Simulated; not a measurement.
The cost of calculations on C6H7NO

C6H7NO (SMILES Cc1ccn(C=O)c1) has 15 atoms, and is taken here as neutral and with spin multiplicity 1. A run at the CCSD(T)/def2-SVP level (147 basis functions) needed 1.8 min, on 2 threads of an Intel Xeon at 2.5 GHz (Skylake/Cascade Lake). Every run below took under five minutes.

Neighbour distances: C–O 1.20 Å, C–N 1.39 to 1.40 Å, C–C 1.37 to 1.50 Å, C–H 1.09 to 1.11 Å. Single points, run with an electronic-structure code. Each run used 2 threads of an Intel Xeon at 2.5 GHz (Skylake/Cascade Lake).

Method   Basis                       Energy (hartree)  Correlation energy (hartree)  Wall time  Notes
MP2      def2-TZVPP (346 functions)  −362.11436        −1.39187                      44 s       8 frozen orbitals
CCSD(T)  def2-SVP (147 functions)    −361.54828        −1.22936                      1.8 min    8 frozen orbitals

No ratio is drawn from the two times, since the runs differ in settings.

Another geometry was used too. Neighbour distances: C–O 1.20 Å, C–N 1.37 to 1.38 Å, C–C 1.35 to 1.49 Å, C–H 1.07 to 1.11 Å. Single point, computed with an electronic-structure code. Settings: def2-SVP (147 functions); no search from other starts. r²SCAN-D4 took 6.6 s on 2 threads of an Intel Xeon at 2.5 GHz (Skylake/Cascade Lake). Result: energy −362.35245 hartree, HOMO–LUMO gap 3.99 eV.

The CCSD(T)/def2-SVP run was launched with:
    dft run input.yaml --threads 2 --pin off --max-ram 5220MiB --events-out events.jsonl --progress --plain --runs-dir runs

Each time is the wall time of a single run on a shared host, where other jobs can slow it. The program was a development build of December 2026, and later builds may differ in speed. Unless noted, its times include a search for a lower state from other starts. Results belong to these settings; their convergence is not shown here.
